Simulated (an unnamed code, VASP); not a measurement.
# Timings for PH4Br: r²SCAN

The system is a crystal of composition PH4Br. A relaxation of cell and atoms at the r²SCAN+rVV10 level (6 atoms, 6×6×6 k mesh) took 21 min in VASP, with 1 MPI rank on an AMD EPYC (Zen 5).

Starting cell: 6 atoms, space group P-6m2, edges of 4.485, 4.485 and 3.739 Å, angles of 90°, 90° and 120°, 10.85 Å³ per atom. Relaxation of cell and atoms, run with VASP 6.6.1. Settings: plane waves to 550 eV with PAW (Br, H, P); a 6×6×6 k mesh; no spin polarisation. r²SCAN+rVV10 took 21 min with 1 MPI rank on an AMD EPYC (Zen 5). Result: relaxed volume 11.54 Å³/atom, no gap.

The time of r²SCAN+rVV10 includes a first relaxation with PBE, which took 65 s.

Starting cell: 6 atoms, space group P-6m2, edges of 4.812, 4.812 and 3.932 Å, angles of 90°, 90° and 120°, 13.14 Å³ per atom. Relaxation of cell and atoms, run with the unnamed code. Settings: plane waves to 420 eV with PAW; a 6×6×6 k mesh; no spin polarisation; PBEsol. Result: relaxed volume 10.85 Å³/atom, no gap.

Each step of the r²SCAN+rVV10 run was launched with `mpirun -np 1 vasp_std > vasp.out`.

Each time is the wall time of a single run on a host shared with other jobs, which makes it rough. The unnamed code was a development build of December 2026. Results belong to these settings; their convergence is not shown here.
